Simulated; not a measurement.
# NaLi4Cd2: results and run times by method

The system is a crystal of composition NaLi4Cd2. A run at the r²SCAN level (7 atoms, 6×6×10 k mesh) needed 43 s, on 1 thread of an AMD EPYC 7R43 (Zen 3). Every run below took under five minutes.

Cell: 7 atoms, space group P4/mmm, edges of 7.083, 7.083 and 2.990 Å, angles of 90°, 21.43 Å³ per atom. Single points with forces and stress, computed with an electronic-structure code. Settings: a 6×6×10 k mesh; no spin polarisation. Hardware for each run: 1 thread of an AMD EPYC 7R43 (Zen 3).

| Method | Basis | Gap (eV) | Pressure (GPa) | Largest force (eV/Å) | Wall time | Notes |
| --- | --- | --- | --- | --- | --- | --- |
| PBE | PAW, 420 eV | none | 0.0 | 0.001 | 3.5 min | also bands on a path, DOS, Bader charges and populations |
| r²SCAN | PAW, 500 eV | none | −0.3 | 0.014 | 43 s |  |

No ratio is drawn from the two times, since the runs differ in settings.

The r²SCAN run was launched with `dft run input.yaml --threads 1 --pin off --max-ram 2560MiB --backend cpu --events-out ev --progress --plain --runs-dir out`.

Each time is the wall time of a single run on a host shared with other jobs, which makes it rough. The times of the program are those of a development build of December 2026. The results hold for the settings shown, and need not be converged.
